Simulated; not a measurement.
# What PBE and r²SCAN cost for Mo2Te

The system is a crystal of composition Mo2Te. A run at the r²SCAN level (6 atoms, 8×6×8 k mesh) took 9.4 min, on 1 thread of an Arm Neoverse V1.

Cell: 6 atoms, space group Pmn2_1, edges of 4.303, 6.798 and 4.067 Å, angles of 90°, 19.83 Å³ per atom. Single points with forces, stress, bands on a path, DOS, Bader charges, populations and fields on a grid, computed with an electronic-structure code. Settings: an 8×6×8 k mesh; no spin polarisation. Each run used 1 thread of an Arm Neoverse V1.
- PBE (plane waves to 420 eV with PAW): 5.5 min; no gap, pressure 0.0 GPa, largest force 0.011 eV/Å
- r²SCAN (plane waves to 500 eV with PAW): 9.4 min; no gap, pressure −1.6 GPa, largest force 0.167 eV/Å

No ratio is drawn from the two times, since the runs differ in settings.

The r²SCAN run was launched with `dft run input.yaml --threads 1 --pin off --max-ram 2560MiB --backend cpu --events-out ev --progress --plain --runs-dir out`.

Times are wall-clock times, each measured once on a shared host, where other jobs can slow it. The program was a development build of December 2026, and later builds may differ in speed. The results hold for the settings shown, and need not be converged.
